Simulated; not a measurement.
# Timings for C4H9BrO: r²SCAN, CCSD(T) and more

C4H9BrO (SMILES COC(C)CBr) has 15 atoms, and is taken here as neutral and with spin multiplicity 1. A run at the CCSD(T)/def2-SVP level (147 basis functions) finished in 21 s, on 2 threads of an AMD EPYC 9R45 (Zen 5). Every run below took under a minute.

Neighbour distances: C–Br 1.97 Å, C–O 1.41 to 1.43 Å, C–C 1.52 to 1.53 Å, C–H 1.11 to 1.12 Å. Single points, computed with an electronic-structure code. Hardware for each run: 2 threads of an AMD EPYC 9R45 (Zen 5).

| Method | Basis | Energy (hartree) | Correlation energy (hartree) | Wall time | Notes |
| --- | --- | --- | --- | --- | --- |
| MP2 | def2-TZVPP (329 functions) | −2805.28051 | −1.21475 | 6.0 s | 14 frozen orbitals |
| CCSD(T) | def2-SVP (147 functions) | −2804.56512 | −1.07824 | 21 s | 14 frozen orbitals |

No ratio is drawn from the two times, since the runs differ in settings.

Another geometry was used too. Neighbour distances: C–Br 1.94 Å, C–O 1.41 Å, C–C 1.52 to 1.53 Å, C–H 1.09 to 1.10 Å. Single point, run with an electronic-structure code. Settings: def2-SVP (147 functions); no search from other starts. r²SCAN-D4 took 1.2 s on 2 threads of an AMD EPYC 9R45 (Zen 5). Result: energy −2806.58049 hartree, HOMO–LUMO gap 5.74 eV.

The CCSD(T)/def2-SVP run was launched with `dft run input.yaml --threads 2 --pin off --max-ram 5220MiB --events-out events.jsonl --progress --plain --runs-dir runs`.

Each time is the wall time of a single run on a host shared with other jobs, which makes it rough. The times of the program are those of a development build of December 2026. Unless noted, its times include a search for a lower state from other starts. The results hold for the settings shown, and need not be converged.
